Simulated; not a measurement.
# What HF and r²SCAN cost for AlSi2NH7

AlSi2NH7 (SMILES [SiH2+][AlH][NH][SiH3]) has 11 atoms, and is taken here with a charge of +1 and with spin multiplicity 1. A run at the r²SCAN-D4/def2-SVP level (103 basis functions) finished in 1.0 s, on 2 threads of an Intel Xeon 6975P-C (Granite Rapids). Every run below took under ten seconds.

Neighbour distances include: Al–Si 2.49 Å, Si–N 1.80 Å, Al–N 1.77 Å, Si–H 1.46 to 1.48 Å. Single points, computed with an electronic-structure code. Each run used 2 threads of an Intel Xeon 6975P-C (Granite Rapids).

| Method | Basis | Energy (hartree) | HOMO–LUMO gap (eV) | Wall time | Notes |
| --- | --- | --- | --- | --- | --- |
| r²SCAN-D4 | def2-SVP (103 functions) | −879.67073 | 1.65 | 1.0 s | no search from other starts |
| HF | STO-3G (39 functions) | −867.89271 | – | 0.12 s |  |

No cost ratio is given, since the runs differ in settings.

The r²SCAN-D4/def2-SVP run was launched with `dft run input.yaml --threads 2 --pin off --max-ram 4350MiB --events-out events.jsonl --progress --plain --runs-dir runs`.

Each time is the wall time of a single run on a shared host, where other jobs can slow it. The times of the program are those of a development build of December 2026. Unless noted, its times include a search for a lower state from other starts. The results hold for the settings shown, and need not be converged.
